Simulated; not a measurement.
# How long does CCSDT(Q) take for GeS?

GeS has 2 atoms, and is taken here as neutral and with spin multiplicity 5, which need not be its ground state. A run at the CCSDT(Q)/cc-pVTZ level (77 basis functions) took 99 s, on 1 thread of an Arm Neoverse V1. Every run below took under five minutes.

Neighbour distances: Ge–S 2.27 Å. Single points, computed with an electronic-structure code. Hardware for each run: 1 thread of an Arm Neoverse V1.

| Method | Basis | Energy (hartree) | Correlation energy (hartree) | Dipole (D) | Wall time | Notes |
| --- | --- | --- | --- | --- | --- | --- |
| PBE | cc-pVTZ (77 functions) | −2474.59591 | – | – | 7.5 s | unrestricted |
| r²SCAN | cc-pVTZ (77 functions) | −2475.04631 | – | 0.32 | 21 s | unrestricted; also forces |
| HF | cc-pVTZ (77 functions) | −2472.85580 | – | – | 3.2 s | unrestricted |
| B3LYP | cc-pVTZ (77 functions) | −2475.14153 | – | – | 12 s | unrestricted |
| r²SCANh | cc-pVTZ (77 functions) | −2475.03871 | – | – | 19 s | unrestricted |
| ωB97X-V | cc-pVTZ (77 functions) | −2474.81318 | – | – | 15 s | unrestricted |
| B2PLYP | cc-pVTZ (77 functions) | −2474.54456 | – | – | 6.0 s | 19 frozen orbitals; unrestricted |
| MP2 | 6-31G* (54 functions) | −2472.80031 | −0.30429 | – | 1.9 s | 14 frozen orbitals; unrestricted |
| RPA@PBE | cc-pVTZ (77 functions) | −2473.19764 | −0.37447 | – | 11 s | 19 frozen orbitals; unrestricted |
| SC-NEVPT2(8,6) | def2-mTZVP (58 functions) | −2472.93774 | – | – | 10 s | frozen core; restricted open-shell |
| CCSD(T) | cc-pVTZ (77 functions) | −2473.08317 | −0.22737 | – | 21 s | 19 frozen orbitals; unrestricted; also forces |
| CCSDT(Q) | cc-pVTZ (77 functions) | −2473.08511 | −0.22931 | – | 99 s | 19 frozen orbitals; unrestricted |

No ratio to PBE/cc-pVTZ is drawn for the higher levels, because of different settings or searches for a lower state. CCSDT(Q)/cc-pVTZ lies 1.94 millihartree below CCSD(T)/cc-pVTZ.

The CCSDT(Q)/cc-pVTZ run was launched with `dft run in.yaml --threads 1 --pin off --events-out ev --progress --plain --max-ram 2393MiB`.

Times are wall-clock times, each measured once on a host shared with other jobs, which makes it rough. The program was a development build of December 2026, and later builds may differ in speed. Unless noted, its times include a search for a lower state from other starts. The results hold for the settings shown, and need not be converged.
